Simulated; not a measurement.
# How long does PBE0 take for Sn5Si2?

Sn5Si2 has 7 atoms, and is taken here with a charge of +1 and with spin multiplicity 2. A run at the PBE0-D4/def2-SVP level (166 basis functions) finished in 17 s, on 4 threads of an Arm Neoverse V2. Every run below took under a minute.

Neighbour distances: Sn–Sn 3.02 to 3.19 Å, Sn–Si 2.76 to 2.95 Å, Si–Si 2.47 Å. Single points, computed with an electronic-structure code. Settings: def2-SVP (166 functions); unrestricted; no search from other starts; core potential. Each one ran with 4 threads of an Arm Neoverse V2.
- PBE-D4 (started from an earlier run): 7.0 s; energy −1650.01016 hartree
- CAM-B3LYP-D4 (started from an earlier run): 20 s; energy −1650.12313 hartree
- PBE0-D4: 17 s; energy −1650.07319 hartree

No ratio to PBE-D4 is drawn for CAM-B3LYP-D4 or PBE0-D4, because of different settings or a start from an earlier run.

The PBE0-D4 run was launched with `dft run in.yaml --threads 4 --pin off --events-out ev --progress --plain --max-ram 4787MiB`.

Each time is the wall time of a single run on a host shared with other jobs, which makes it rough. The times of the program are those of a development build of December 2026. Results belong to these settings; their convergence is not shown here.
